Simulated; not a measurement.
What PBE and CCSD(T) cost for C15H17B3

C15H17B3 (SMILES CB1C=CC=C1C1=CC=C(C2=CC=CB2C)B1C) has 35 atoms, and is taken here as neutral and with spin multiplicity 1. A run at the CCSD(T)/def2-SVP level (337 basis functions) needed 56 s, on one NVIDIA H100 GPU and 2 threads of an AMD EPYC 7R13 (Zen 3), building on an earlier run. Every run below took under a minute.

Neighbour distances: C–C 1.38 to 1.47 Å, B–C 1.56 to 1.63 Å, C–H 1.10 to 1.12 Å. Single points, run with an electronic-structure code. Settings: no search from other starts. Each run used one NVIDIA H100 GPU and 2 threads of an AMD EPYC 7R13 (Zen 3).

Method     Basis                      Energy (hartree)  Correlation energy (hartree)  HOMO–LUMO gap (eV)  Dipole (D)  Wall time  Notes
PBE-D4     def2-SVP (337 functions)   −654.96137        –                             0.38                –           10 s       started from an earlier run
r²SCAN-D4  def2-TZVP (660 functions)  −656.11527        –                             0.46                –           9.0 s      density fitting; started from an earlier run
HF         STO-3G (107 functions)     −643.93497        –                             6.90                –           10 s
PBE0-D4    def2-SVP (337 functions)   −655.03780        –                             1.54                –           9.0 s      started from an earlier run
ωB97M-V    cc-pVDZ (337 functions)    −656.00892        –                             –                   0.12        14 s       also forces
B2PLYP     def2-TZVP (660 functions)  −655.87261        –                             –                   –           15 s       18 frozen orbitals; density fitting; started from an earlier run
RPA@PBE    def2-SVP (337 functions)   −654.82059        −3.60846                      –                   –           14 s       18 frozen orbitals; started from an earlier run
CCSD(T)    def2-SVP (337 functions)   −653.83539        −2.45892                      –                   –           56 s       18 frozen orbitals; started from an earlier run

No ratio to PBE-D4/def2-SVP is drawn for the higher levels, because of different settings or a start from an earlier run.

The CCSD(T)/def2-SVP run was launched with:
    dft run in.yaml --threads 2 --pin off --events-out ev --progress --plain --max-ram 32768MiB --backend cuda --devices 0, --max-vram 18GiB

Times are wall-clock times, each measured once on a host shared with other jobs, which makes it rough. Other jobs may have used the GPU too. The program was a development build of December 2026, and later builds may differ in speed. The results hold for the settings shown, and need not be converged.
